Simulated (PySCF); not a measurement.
# The cost of calculations on Si3NH9S

Si3NH9S (SMILES [SiH3]N[SiH2]S[SiH3]) has 14 atoms, and is taken here as neutral and with spin multiplicity 1. An NMR calculation at the PBE0/pcSseg-1 level (158 basis functions) finished in 15 s in PySCF, on 1 thread of an Arm Neoverse V1.

Neighbour distances: Si–S 2.15 to 2.16 Å, Si–N 1.73 to 1.75 Å, Si–H 1.49 to 1.50 Å, N–H 1.02 Å. NMR calculations, run with PySCF 2.14.0 (with in-house routines). Settings: density fitting. Hardware for each run: 1 thread of an Arm Neoverse V1.
- PBE0 (pcSseg-1, 158 functions; continuum solvent, dichloromethane): 15 s; mean H shielding 26.95 ppm, HOMO–LUMO gap 7.44 eV
- ωB97X-D (pcSseg-2, 334 functions): 76 s; mean H shielding 27.08 ppm, HOMO–LUMO gap 10.58 eV

No ratio is drawn from the two times, since the runs differ in settings.

Each time is the wall time of a single run on a host shared with other jobs, which makes it rough. Results belong to these settings; their convergence is not shown here.
